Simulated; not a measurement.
C5H5BrN2 at 2 levels of theory: results, times and hardware

C5H5BrN2 (SMILES C=Cn1ccnc1Br) has 13 atoms, and is taken here as neutral and with spin multiplicity 1. A run at the r²SCAN-D4/def2-SVP level (155 basis functions) needed 7.2 s, on 2 threads of an Intel Xeon at 2.5 GHz (Skylake/Cascade Lake).

Neighbour distances: C–Br 1.86 Å, C–N 1.30 to 1.40 Å, C–C 1.32 to 1.36 Å, C–H 1.07 to 1.08 Å. Single points, run with an electronic-structure code. Hardware for each run: 2 threads of an Intel Xeon at 2.5 GHz (Skylake/Cascade Lake).

Method     Basis                     Energy (hartree)  HOMO–LUMO gap (eV)  Wall time  Notes
r²SCAN-D4  def2-SVP (155 functions)  −2876.44693       4.28                7.2 s      no search from other starts
HF         STO-3G (58 functions)     −2842.01582       –                   1.5 s

No cost ratio is given, since the runs differ in settings.

The r²SCAN-D4/def2-SVP run was launched with:
    dft run input.yaml --threads 2 --pin off --max-ram 5220MiB --events-out events.jsonl --progress --plain --runs-dir runs

Times are wall-clock times, each measured once on a host shared with other jobs, which makes it rough. The program was a development build of December 2026, and later builds may differ in speed. Unless noted, its times include a search for a lower state from other starts. Results belong to these settings; their convergence is not shown here.
